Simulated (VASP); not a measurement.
FePO4 at 2 levels of theory: results, times and hardware

The system is a crystal of composition FePO4. A run at the r²SCAN level (18 atoms, 6×6×2 k mesh) finished in 46 min in VASP, with 1 MPI rank on an AMD EPYC (Zen 5).

Cell: 18 atoms, space group P3_121, edges of 5.027, 5.027 and 11.234 Å, angles of 90°, 90° and 120°, 13.66 Å³ per atom. Single points with forces, stress, populations and fields on a grid, computed with VASP 6.6.1. Settings: spin-polarised.

Method  Basis                   k mesh  Gap (eV)  Pressure (GPa)  Largest force (eV/Å)  Net moment (μB)  Wall time  Hardware                                         Notes
PBE+U   PAW (Fe, O, P), 600 eV  4×4×2   2.50      6.4             0.571                 15.00            4.7 min    1 MPI rank, Intel Xeon 6975P-C (Granite Rapids)  U = 4 eV on Fe
r²SCAN  PAW (Fe, O, P), 660 eV  6×6×2   2.15      1.4             0.330                 15.00            46 min     1 MPI rank, AMD EPYC (Zen 5)

No ratio is drawn from the two times, since the runs differ in hardware and settings. The time of r²SCAN includes a first step with PBE, which took 14 min.

Each step of the r²SCAN run was launched with:
    mpirun -np 1 vasp_std > vasp.out

Times are wall-clock times, each measured once on a host shared with other jobs, which makes it rough. Gaps are read on the k mesh, which can miss the band edges. The results hold for the settings shown, and need not be converged.
